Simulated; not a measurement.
# The cost of calculations on C4H5FN2Si

C4H5FN2Si (SMILES Fc1nccc([SiH3])n1) has 13 atoms, and is taken here as neutral and with spin multiplicity 1. A run at the CCSD(T)/def2-SVP level (141 basis functions) took 30 s, on 2 threads of an Intel Xeon Platinum 8488C (Sapphire Rapids). Every run below took under a minute.

Neighbour distances include: Si–C 1.90 Å, C–F 1.31 Å, C–N 1.31 to 1.34 Å, C–C 1.39 to 1.40 Å. Single points, computed with an electronic-structure code. Each one ran with 2 threads of an Intel Xeon Platinum 8488C (Sapphire Rapids).

| Method | Basis | Energy (hartree) | Correlation energy (hartree) | Wall time | Notes |
| --- | --- | --- | --- | --- | --- |
| MP2 | def2-TZVPP (329 functions) | −653.17057 | −1.37115 | 14 s | 12 frozen orbitals |
| CCSD(T) | def2-SVP (141 functions) | −652.46534 | −1.19019 | 30 s | 12 frozen orbitals |

No ratio is drawn from the two times, since the runs differ in settings.

Another geometry was used too. Neighbour distances include: Si–C 1.90 Å, C–F 1.33 Å, C–N 1.31 to 1.33 Å, C–C 1.39 Å. Single point, run with an electronic-structure code. Settings: def2-SVP (141 functions); no search from other starts. r²SCAN-D4 took 2.1 s on 2 threads of an Intel Xeon Platinum 8488C (Sapphire Rapids). Result: energy −653.68172 hartree, HOMO–LUMO gap 3.74 eV.

The CCSD(T)/def2-SVP run was launched with `dft run input.yaml --threads 2 --pin off --max-ram 5220MiB --events-out events.jsonl --progress --plain --runs-dir runs`.

Times are wall-clock times, each measured once on a shared host, where other jobs can slow it. The times of the program are those of a development build of December 2026. Unless noted, its times include a search for a lower state from other starts. Results belong to these settings; their convergence is not shown here.
